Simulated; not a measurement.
# Timings for C2H9NOSi3: HF and r²SCAN

C2H9NOSi3 (SMILES C#C[SiH](O[SiH3])[SiH2]N) has 16 atoms, and is taken here as neutral and with spin multiplicity 1. A run at the r²SCAN-D4/def2-SVP level (155 basis functions) took 2.8 s, on 4 threads of an Arm Neoverse V1.

Neighbour distances include: Si–Si 2.30 Å, Si–O 1.61 to 1.63 Å, Si–N 1.73 Å, Si–C 1.86 Å. Single points, computed with an electronic-structure code. Each run used 4 threads of an Arm Neoverse V1.

| Method | Basis | Energy (hartree) | Wall time | Notes |
| --- | --- | --- | --- | --- |
| r²SCAN-D4 | def2-SVP (155 functions) | −1079.47195 | 2.8 s | no search from other starts |
| HF | STO-3G (56 functions) | −1064.42866 | 0.26 s |  |

No ratio is drawn from the two times, since the runs differ in settings.

The r²SCAN-D4/def2-SVP run was launched with `dft run input.yaml --threads 4 --pin off --max-ram 7830MiB --events-out events.jsonl --progress --plain --runs-dir runs`.

Times are wall-clock times, each measured once on a host shared with other jobs, which makes it rough. The program was a development build of December 2026, and later builds may differ in speed. Unless noted, its times include a search for a lower state from other starts. Results belong to these settings; their convergence is not shown here.
